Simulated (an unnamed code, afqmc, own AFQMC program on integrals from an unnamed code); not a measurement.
# What PBE and CCSD(T) cost for Si2H3

Si2H3 has 5 atoms, and is taken here as neutral and with spin multiplicity 2. A run at the CCSD(T)/def2-QZVPPD level (251 basis functions) finished in 16 s in the unnamed code, on one NVIDIA H100 GPU and 1 thread of an AMD EPYC 7R13 (Zen 3).

Neighbour distances: Si–Si 2.28 Å, Si–H 1.49 to 1.53 Å. The geometry need not be a minimum. Single points, run with the unnamed code.

| Method | Basis | Energy (hartree) | Correlation energy (hartree) | Wall time | Hardware | Notes |
| --- | --- | --- | --- | --- | --- | --- |
| BLYP | cc-pVDZ (51 functions) | −580.67262 | – | 1.8 s | 1 thread, Intel Xeon Platinum 8488C (Sapphire Rapids) | unrestricted |
| PBE | cc-pVDZ (51 functions) | −580.37925 | – | 1.9 s | 1 thread, Intel Xeon Platinum 8488C (Sapphire Rapids) | unrestricted |
| r²SCAN | cc-pVDZ (51 functions) | −580.62496 | – | 2.7 s | 1 thread, AMD EPYC 9R45 (Zen 5) | unrestricted |
| HF | cc-pVDZ (51 functions) | −579.51695 | – | 0.66 s | 1 thread, Intel Xeon Platinum 8488C (Sapphire Rapids) | unrestricted |
| B3LYP | cc-pVDZ (51 functions) | −580.72471 | – | 1.4 s | 1 thread, Intel Xeon Platinum 8488C (Sapphire Rapids) | unrestricted |
| PBE0 | cc-pVDZ (51 functions) | −580.43661 | – | 0.87 s | 1 thread, AMD EPYC 9R45 (Zen 5) | unrestricted |
| ωB97M-V | cc-pVDZ (51 functions) | −580.62861 | – | 2.8 s | 1 thread, AMD EPYC 9R45 (Zen 5) | unrestricted |
| PBE-QIDH | cc-pVDZ (51 functions) | −580.24236 | – | 1.7 s | 1 thread, Intel Xeon Platinum 8488C (Sapphire Rapids) | 10 frozen orbitals; unrestricted |
| RPA@PBE | cc-pVDZ (51 functions) | −579.86012 | −0.36409 | 3.4 s | 1 thread, Intel Xeon Platinum 8488C (Sapphire Rapids) | 10 frozen orbitals; unrestricted |
| SC-NEVPT2(3,3) | cc-pVDZ (51 functions) | −579.68926 | – | 1.7 s | 1 thread, Intel Xeon Platinum 8488C (Sapphire Rapids) | frozen core; restricted open-shell |
| CCSD(T) | cc-pVDZ (51 functions) | −579.73816 | −0.22121 | 7.5 s | 1 thread, Intel Xeon Platinum 8488C (Sapphire Rapids) | 10 frozen orbitals; unrestricted; also forces |
| CCSD(T) | def2-QZVPPD (251 functions) | −579.82940 | −0.27830 | 16 s | 1 × NVIDIA H100 + 1 thread, AMD EPYC 7R13 (Zen 3) | 10 frozen orbitals; unrestricted |
| BCCD(T) | cc-pVDZ (51 functions) | −579.73822 | −0.22126 | 3.6 s | 1 thread, Intel Xeon Platinum 8488C (Sapphire Rapids) | 10 frozen orbitals; unrestricted |
| CCSDT(Q) | cc-pVDZ (51 functions) | −579.74005 | −0.22309 | 24 s | 1 thread, Intel Xeon Platinum 8488C (Sapphire Rapids) | 10 frozen orbitals; unrestricted |

No ratio to PBE/cc-pVDZ is drawn for the higher levels, because of different hardware or settings or searches for a lower state. CCSDT(Q)/cc-pVDZ lies 1.89 millihartree below CCSD(T)/cc-pVDZ.

The geometry is the same as above. Single point, run with afqmc (an in-house AFQMC program). Settings: aug-cc-pVDZ (81 functions); unrestricted; 11 correlated electrons; integrals made beforehand. AFQMC/HF (phaseless, with the HF trial state; statistical error 0.99 millihartree) result: energy −579.75102 hartree.

Neighbour distances at the start: Si–Si 2.27 Å, Si–H 1.49 to 1.53 Å. Geometry optimisations, run with the unnamed code. Settings: def2-TZVPP (126 functions); unrestricted. Each run used 2 threads of an Arm Neoverse V2.

| Method | Energy (hartree) | Dipole (D) | Wall time | Notes |
| --- | --- | --- | --- | --- |
| PBE-D4 | −580.40437 | 0.88 | 16 s |  |
| r²SCAN-D4 | −580.64561 | 0.93 | 34 s |  |
| B3LYP-D4 | −580.75280 | 0.99 | 22 s |  |
| B2PLYP | −580.45300 | – | 67 s | 10 frozen orbitals |

No ratio to PBE-D4 is drawn for r²SCAN-D4, B3LYP-D4 or B2PLYP, because of possibly different numbers of steps.

The CCSD(T)/def2-QZVPPD run was launched with `dft run in.yaml --threads 1 --pin off --events-out ev --progress --plain --max-ram 16896MiB --backend cuda --devices 0, --max-vram 18GiB`.

Each time is the wall time of a single run on a host shared with other jobs, which makes it rough. Other jobs may have used the GPU too. The unnamed code was a development build of December 2026, and later builds may differ in speed. Unless noted, its times include a search for a lower state from other starts. The results hold for the settings shown, and need not be converged.
